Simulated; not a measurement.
# CH3BF: results and run times by method

CH3BF (SMILES B[CH+]F) has 6 atoms, and is taken here with a charge of +1 and with spin multiplicity 1. A run at the CCSD(T)/def2-TZVPP level (135 basis functions) needed 14 s, on 2 threads of an Arm Neoverse N1. Every run below took under a minute.

Neighbour distances: C–F 1.25 Å, B–C 1.54 Å, C–H 1.10 Å, B–H 1.20 Å. Single points, computed with an electronic-structure code. Settings: def2-TZVPP (135 functions). Each one ran with 2 threads of an Arm Neoverse N1.
- PBE-D4: 1.5 s; energy −164.06954 hartree
- r²SCAN-D4: 3.0 s; energy −164.17524 hartree
- B3LYP-D4: 2.1 s; energy −164.27310 hartree
- PBE0-D4: 1.9 s; energy −164.07764 hartree, HOMO–LUMO gap 6.89 eV
- ωB97M-V: 6.0 s; energy −164.20001 hartree
- CCSD(T) (3 frozen orbitals): 14 s; energy −163.95029 hartree, correlation energy −0.51535 hartree

On like hardware and at like settings, r²SCAN-D4 took about 2.0 times as long as PBE-D4, ωB97M-V about 4.0 times and CCSD(T) about 9.3 times.

The CCSD(T) run was launched with `dft run in.yaml --threads 2 --pin off --events-out ev --progress --plain --max-ram 4352MiB`.

Times are wall-clock times, each measured once on a shared host, where other jobs can slow it. The program was a development build of December 2026, and later builds may differ in speed. Unless noted, its times include a search for a lower state from other starts. Results belong to these settings; their convergence is not shown here.
